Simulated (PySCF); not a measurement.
# C6H11B at 3 levels of theory: results, times and hardware

C6H11B (SMILES C=CC1BCCC1) has 18 atoms, and is taken here as neutral and with spin multiplicity 1. An NMR calculation at the PBE0/pcSseg-1 level (174 basis functions) took 25 s in PySCF, on 1 thread of an Arm Neoverse V2. Every run below took under a minute.

Neighbour distances: C–C 1.32 to 1.54 Å, B–C 1.57 to 1.59 Å, C–H 1.08 to 1.10 Å, B–H 1.17 Å. NMR calculations, run with PySCF 2.14.0 (with in-house routines). Settings: density fitting. Hardware for each run: 1 thread of an Arm Neoverse V2.
- OPBE (STO-3G, 46 functions): 12 s; mean C shielding 174.2 ppm, mean H shielding 29.77 ppm, HOMO–LUMO gap 4.74 eV
- PBE0 (pcSseg-1, 174 functions; also field gradients and fields on a grid): 25 s; mean C shielding 114.9 ppm, mean H shielding 28.32 ppm, HOMO–LUMO gap 5.92 eV
- WP04 (3-21G, 85 functions; continuum solvent, water; also field gradients): 9.0 s; mean C shielding 139.1 ppm, mean H shielding 29.99 ppm, HOMO–LUMO gap 5.44 eV

No ratio to OPBE/STO-3G is drawn for PBE0/pcSseg-1 or WP04/3-21G, since the runs differ in settings.

Times are wall-clock times, each measured once on a host shared with other jobs, which makes it rough. Results belong to these settings; their convergence is not shown here.
